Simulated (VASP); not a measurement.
# How long does r²SCAN take for Cu?

The system is a crystal of composition Cu. A relaxation of cell and atoms at the r²SCAN level (4 atoms, 6×6×4 k mesh) took 53 min in VASP, with 1 MPI rank on an Intel Xeon 6975P-C (Granite Rapids).

Starting cell: 4 atoms, space group Cmce, edges of 4.717, 4.717 and 3.753 Å, angles of 90°, 90° and 145°, 11.97 Å³ per atom. Relaxations of cell and atoms, computed with VASP 6.6.1. Settings: plane waves to 600 eV with PAW (Cu); a 6×6×4 k mesh; no spin polarisation. Hardware for each run: 1 MPI rank on an Intel Xeon 6975P-C (Granite Rapids).

| Method | Relaxed volume (Å³/atom) | Gap (eV) | Wall time |
| --- | --- | --- | --- |
| PBEsol | 11.96 | none | 8.4 min |
| r²SCAN | 12.10 | none | 53 min |

No ratio is drawn from the two times, because of possibly different numbers of steps. The cell relaxes to 12.10 Å³ per atom with r²SCAN, against 11.96 with PBEsol. The time of r²SCAN includes a first step with PBE, which took 22 s. A busy host probably lengthened the run of r²SCAN.

Each step of the r²SCAN run was launched with `mpirun -np 1 vasp_std > vasp.out`.

Each time is the wall time of a single run on a shared host, where other jobs can slow it. The results hold for the settings shown, and need not be converged.
